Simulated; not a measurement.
Timings for In32O47: PBEsol and HSE06

The system is a supercell of composition In32O47 with a charge of +1 per cell. A run at the HSE06 level (79 atoms, 1×1×1 shifted k mesh) finished in 78 s, on one NVIDIA GB300 GPU and 8 threads of an Arm Neoverse V2. Every run below took under five minutes.

Cell: 79 atoms, edges of 10.161 Å, angles of 90°, 13.28 Å³ per atom. Single point with forces, populations and analysis of states, computed with an electronic-structure code. Settings: plane waves to 420 eV with PAW; a 1×1×1 shifted k mesh; spin-polarised; symmetry off. HSE06 took 78 s on one NVIDIA GB300 GPU and 8 threads of an Arm Neoverse V2. Result: gap 0.56 eV, largest force 0.176 eV/Å, net moment 1.00 μB.

At one k point in this cell, the results of HSE06 may be off.

Starting cell: 79 atoms, edges of 10.161 Å, angles of 90°, 13.28 Å³ per atom. Its atoms' positions may differ from those above. Relaxation of the atoms, run with an electronic-structure code. Further output: populations. Settings: plane waves to 420 eV with PAW; a 1×1×1 shifted k mesh; spin-polarised; symmetry off. PBEsol took 8.9 s on one NVIDIA GB300 GPU and 8 threads of an Arm Neoverse V2. Result: gap 0.11 eV, net moment 0.99 μB.

The HSE06 run was launched with:
    dft run in.yaml --threads 8 --pin off --max-ram 118750MiB --runs-dir r --events-out ev --progress --plain --backend cuda --devices 0,

Each time is the wall time of a single run on a host shared with other jobs, which makes it rough. Other jobs may have used the GPU too. The program was a development build of December 2026, and later builds may differ in speed. With spin, its times can include a search for a lower state. Gaps lie between the cell's highest filled and lowest empty level on the k mesh. The results hold for the settings shown, and need not be converged.
